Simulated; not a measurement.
LiAlHOF at 6 levels of theory: results, times and hardware

LiAlHOF has 5 atoms, and is taken here as neutral and with spin multiplicity 1. A run at the CCSD(T)/def2-TZVPP level (137 basis functions) needed 15 s, on 2 threads of an Arm Neoverse V1. Every run below took under a minute.

Neighbour distances include: Al–F 1.82 Å, Al–O 1.86 Å, Li–Al 2.63 Å, Li–F 1.75 Å. Single points, run with an electronic-structure code. Settings: def2-TZVPP (137 functions). Each run used 2 threads of an Arm Neoverse V1.

Method     Energy (hartree)  Correlation energy (hartree)  HOMO–LUMO gap (eV)  Wall time  Notes
PBE-D4     −425.54578        –                             –                   1.4 s
r²SCAN-D4  −425.76541        –                             –                   3.1 s
B3LYP-D4   −425.91596        –                             –                   1.8 s
PBE0-D4    −425.56742        –                             4.09                1.7 s
ωB97M-V    −425.81466        –                             –                   7.0 s
CCSD(T)    −425.15194        −0.64424                      –                   15 s       7 frozen orbitals

At the same numerical settings on the same kind of machine, r²SCAN-D4 took about 2.2 times as long as PBE-D4, ωB97M-V about 5.0 times and CCSD(T) about 10 times.

The CCSD(T) run was launched with:
    dft run in.yaml --threads 2 --pin off --events-out ev --progress --plain --max-ram 4352MiB

Times are wall-clock times, each measured once on a shared host, where other jobs can slow it. The times of the program are those of a development build of December 2026. Unless noted, its times include a search for a lower state from other starts. The results hold for the settings shown, and need not be converged.
